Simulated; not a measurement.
# What r²SCAN and MP2 cost for B3OCl

B3OCl (SMILES O=B[B][B+]Cl) has 5 atoms, and is taken here with a charge of +1 and with spin multiplicity 2. A run at the MP2/def2-TZVPP level (166 basis functions) took 1.9 min, on 1 thread of an Intel Xeon at 2.5 GHz (Skylake/Cascade Lake). Every run below took under five minutes.

Neighbour distances: B–Cl 1.62 Å, B–O 1.20 Å, B–B 1.60 to 1.62 Å. Single points, run with an electronic-structure code. Settings: unrestricted. Each run used 1 thread of an Intel Xeon at 2.5 GHz (Skylake/Cascade Lake).
- PBE0 (def2-TZVPD, 197 functions; also forces): 32 s; energy −609.35100 hartree
- MP2 (def2-TZVPP, 166 functions; 9 frozen orbitals): 1.9 min; energy −608.80494 hartree, correlation energy −0.63225 hartree
- CCSD(T) (def2-SVP, 74 functions; 9 frozen orbitals): 30 s; energy −608.39896 hartree, correlation energy −0.55704 hartree

No ratio to PBE0/def2-TZVPD is drawn for MP2/def2-TZVPP or CCSD(T)/def2-SVP, since the runs differ in settings.

Another geometry was used too. Neighbour distances: B–Cl 1.56 Å, B–O 1.19 Å, B–B 1.55 to 1.60 Å. Single point, run with an electronic-structure code. Settings: def2-SVP (74 functions); unrestricted; no search from other starts. r²SCAN-D4 took 60 s on 1 thread of an Intel Xeon at 2.5 GHz (Skylake/Cascade Lake). Result: energy −609.24343 hartree.

The MP2/def2-TZVPP run was launched with `dft run input.yaml --threads 1 --pin off --max-ram 2610MiB --events-out events.jsonl --progress --plain --runs-dir runs`.

Times are wall-clock times, each measured once on a host shared with other jobs, which makes it rough. The program was a development build of December 2026, and later builds may differ in speed. Unless noted, its times include a search for a lower state from other starts. Results belong to these settings; their convergence is not shown here.
